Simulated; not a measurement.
# C3H7NO: results and run times by method

C3H7NO (SMILES CN=C(C)O) has 12 atoms, and is taken here as neutral and with spin multiplicity 1. A run at the CCSD(T)/def2-TZVPP level (253 basis functions) took 81 s, on 4 threads of an Intel Xeon Platinum 8488C (Sapphire Rapids). Every run below took under five minutes.

Neighbour distances include: C–O 1.35 Å, C–N 1.26 to 1.44 Å, C–C 1.49 Å, O–H 0.97 Å. Single points, run with an electronic-structure code. Each one ran with 4 threads of an Intel Xeon Platinum 8488C (Sapphire Rapids).

| Method | Basis | Energy (hartree) | Correlation energy (hartree) | HOMO–LUMO gap (eV) | Dipole (D) | Wall time | Notes |
| --- | --- | --- | --- | --- | --- | --- | --- |
| LDA | def2-TZVPP (253 functions) | −246.51364 | – | 5.40 | – | 0.85 s |  |
| BLYP-D4 | def2-TZVPP (253 functions) | −248.53118 | – | 5.49 | – | 1.4 s |  |
| B97M-V | def2-TZVPP (253 functions) | −248.57394 | – | 6.25 | – | 4.2 s |  |
| r²SCAN-D4 | def2-TZVPP (253 functions) | −248.46514 | – | 6.02 | 1.29 | 2.6 s | also forces |
| HSE06-D4 | def2-TZVPP (253 functions) | −248.30783 | – | 7.23 | – | 2.1 s |  |
| LC-ωPBE | def2-TZVPP (253 functions) | −248.44974 | – | 13.17 | – | 1.7 s |  |
| PBE0-D4 | def2-TZVPP (253 functions) | −248.32163 | – | 8.02 | – | 1.6 s |  |
| PBE-QIDH | def2-TZVPP (253 functions) | −248.27821 | – | – | – | 3.7 s | 5 frozen orbitals |
| MP2 | def2-QZVPP (495 functions) | −248.11249 | −1.01685 | – | – | 17 s | 5 frozen orbitals |
| RPA@PBE | def2-TZVPP (253 functions) | −248.55525 | −1.52547 | – | – | 3.4 s | 5 frozen orbitals |
| CCSD(T) | def2-TZVPP (253 functions) | −248.10825 | −1.02418 | – | – | 81 s | 5 frozen orbitals |

At the same numerical settings on the same kind of machine, PBE-QIDH/def2-TZVPP took about 2.7 times as long as BLYP-D4/def2-TZVPP, RPA@PBE/def2-TZVPP about 2.5 times and CCSD(T)/def2-TZVPP about 60 times. No ratio to BLYP-D4/def2-TZVPP is drawn for r²SCAN-D4/def2-TZVPP or MP2/def2-QZVPP, since the runs differ in settings.

The CCSD(T)/def2-TZVPP run was launched with `dft run in.yaml --threads 4 --pin off --events-out ev --progress --plain --max-ram 10444MiB`.

Times are wall-clock times, each measured once on a shared host, where other jobs can slow it. The times of the program are those of a development build of December 2026. Unless noted, its times include a search for a lower state from other starts. Results belong to these settings; their convergence is not shown here.
